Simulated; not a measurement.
C2H5AlBBr: results and run times by method

C2H5AlBBr has 10 atoms, and is taken here as neutral and with spin multiplicity 3, which need not be its ground state. A run at the PBE0/def2-TZVPD level (256 basis functions) finished in 42 s, on 2 threads of an Arm Neoverse V1. Every run below took under a minute.

Neighbour distances include: Al–Br 2.26 Å, Al–C 1.97 Å, Al–B 2.23 Å, B–C 1.57 Å. Single point, run with an electronic-structure code. Settings: def2-TZVPD (256 functions); unrestricted. PBE0 took 42 s on 2 threads of an Arm Neoverse V1. Result: energy −2920.07243 hartree.

Another geometry was used too. Neighbour distances include: Al–Br 2.26 Å, Al–C 2.00 Å, Al–B 2.42 Å, B–C 1.59 Å. Single point, computed with an electronic-structure code. Settings: def2-SVP (117 functions); unrestricted; no search from other starts. r²SCAN-D4 took 6.6 s on 2 threads of an Arm Neoverse V1. Result: energy −2919.99654 hartree.

The PBE0/def2-TZVPD run was launched with:
    dft run input.yaml --threads 2 --pin off --max-ram 4350MiB --events-out events.jsonl --progress --plain --runs-dir runs

Each time is the wall time of a single run on a host shared with other jobs, which makes it rough. The program was a development build of December 2026, and later builds may differ in speed. Unless noted, its times include a search for a lower state from other starts. Results belong to these settings; their convergence is not shown here.
